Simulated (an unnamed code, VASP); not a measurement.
# How long does r²SCAN take for MoCu14?

The system is a slab of composition MoCu14. A relaxation of the atoms at the r²SCAN level (15 atoms, 6×6×1 k mesh) needed 44 s in the unnamed code, on 4 threads of an Intel Xeon 6975P-C (Granite Rapids).

Starting cell: 15 atoms, edges of 4.383, 4.383 and 20.265 Å, angles of 90°, 90° and 120°. Relaxation of the atoms, computed with the unnamed code. Settings: plane waves to 500 eV with PAW (an earlier set); a 6×6×1 k mesh; no spin polarisation. r²SCAN took 44 s on 4 threads of an Intel Xeon 6975P-C (Granite Rapids). Result: no gap.

Another structure of this composition, at the start: 15 atoms, edges of 4.445, 4.445 and 20.381 Å, angles of 90°, 90° and 120°. Relaxation of the atoms, computed with VASP 6.6.1. Settings: plane waves to 520 eV with PAW (Cu, Mo_sv); a 9×9×1 k mesh; no spin polarisation; PBE. Result: no gap.

The r²SCAN run was launched with `dft run input.yaml --threads 4 --pin off --max-ram 10240MiB --backend cpu --events-out ev --progress --plain --runs-dir out`.

Each time is the wall time of a single run on a shared host, where other jobs can slow it. The times of the unnamed code are those of a development build of December 2026. The results hold for the settings shown, and need not be converged.
